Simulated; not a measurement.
# How long does HSE06 take for Li2HfO3?

The system is a crystal of composition Li2HfO3. A run at the HSE06 level (6 atoms, 6×6×6 k mesh) finished in 5.3 min, on 1 thread of an Intel Xeon Platinum 8259CL (Cascade Lake). Every run below took under ten minutes.

Cell: 6 atoms, space group Cmmm, edges of 5.247, 5.247 and 3.217 Å, angles of 90°, 90° and 132.8°, 10.83 Å³ per atom. Single points, computed with an electronic-structure code. Settings: no spin polarisation. Hardware for each run: 1 thread of an Intel Xeon Platinum 8259CL (Cascade Lake).

| Method | Basis | k mesh | Gap (eV) | Pressure (GPa) | Largest force (eV/Å) | Wall time | Notes |
| --- | --- | --- | --- | --- | --- | --- | --- |
| PBE | PAW, 420 eV | 6×6×8 | 4.10 | – | – | 19 s | started from an earlier run; also bands on a path |
| r²SCAN | PAW, 500 eV | 6×6×8 | 4.62 | −3.9 | 0.256 | 18 s | also forces and stress |
| HSE06 | PAW, 420 eV | 6×6×6 | 5.69 | −4.0 | 0.316 | 5.3 min | also forces, stress, DOS, populations and fields on a grid |

No ratio to PBE is drawn for r²SCAN or HSE06, since the runs differ in settings.

The HSE06 run was launched with `dft run input.yaml --threads 1 --pin off --max-ram 2560MiB --backend cpu --events-out ev --progress --plain --runs-dir out`.

Times are wall-clock times, each measured once on a host shared with other jobs, which makes it rough. The times of the program are those of a development build of December 2026. Gaps are read on the k mesh, which can miss the band edges. Results belong to these settings; their convergence is not shown here.
